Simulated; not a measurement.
# The cost of calculations on CH2FMg

CH2FMg (SMILES F[CH+][MgH]) has 5 atoms, and is taken here with a charge of +1 and with spin multiplicity 1. A run at the CCSD(T)/def2-TZVPP level (122 basis functions) needed 8.5 s, on 2 threads of an Intel Xeon Platinum 8259CL (Cascade Lake). Every run below took under ten seconds.

Neighbour distances: Mg–C 2.30 Å, C–F 1.26 Å, Mg–H 1.66 Å, C–H 1.11 Å. The geometry need not be a minimum. Single points, computed with an electronic-structure code. Settings: def2-TZVPP (122 functions). Each run used 2 threads of an Intel Xeon Platinum 8259CL (Cascade Lake).
- PBE-D4: 1.8 s; energy −338.63115 hartree
- r²SCAN-D4: 2.1 s; energy −338.80613 hartree
- B3LYP-D4: 1.4 s; energy −338.93126 hartree
- PBE0-D4: 1.2 s; energy −338.65120 hartree, HOMO–LUMO gap 2.77 eV
- ωB97M-V: 3.8 s; energy −338.85122 hartree
- CCSD(T) (3 frozen orbitals): 8.5 s; energy −338.41211 hartree, correlation energy −0.61928 hartree

At the same numerical settings on the same kind of machine, r²SCAN-D4 took about 1.2 times as long as PBE-D4, ωB97M-V about 2.1 times and CCSD(T) about 4.9 times.

The CCSD(T) run was launched with `dft run in.yaml --threads 2 --pin off --events-out ev --progress --plain --max-ram 4352MiB`.

Each time is the wall time of a single run on a host shared with other jobs, which makes it rough. The times of the program are those of a development build of December 2026. Unless noted, its times include a search for a lower state from other starts. The results hold for the settings shown, and need not be converged.
